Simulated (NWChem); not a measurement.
# Timings for BSiPH7O: rSCAN and CISD

BSiPH7O has 11 atoms, and is taken here as neutral and with spin multiplicity 2. A run at the CISD/6-31G level (58 basis functions) needed 18 s in NWChem, on 1 thread of an AMD EPYC 7B13 (Zen 3).

Neighbour distances include: Si–P 2.33 Å, Si–O 1.60 Å, B–P 1.86 Å, P–H 1.38 Å. Single point with forces, computed with NWChem 7.3.0. Settings: 6-31G* (78 functions); unrestricted. rSCAN took 27 s on 1 thread of an AMD EPYC 7B13 (Zen 3). Result: energy −735.11769 hartree, dipole 5.15 D.

Neighbour distances include: Si–P 2.33 Å, Si–O 1.60 Å, B–P 1.86 Å, P–H 1.38 Å. Single point, computed with NWChem 7.3.0. Settings: 6-31G (58 functions); unrestricted. CISD (12 frozen orbitals) took 18 s on 1 thread of an AMD EPYC 7B13 (Zen 3). Result: energy −733.34020 hartree, correlation energy −0.29445 hartree.

The CISD/6-31G run was launched with `nwchem job.nw > job.out`.

Times are wall-clock times, each measured once on a host shared with other jobs, which makes it rough. Results belong to these settings; their convergence is not shown here.
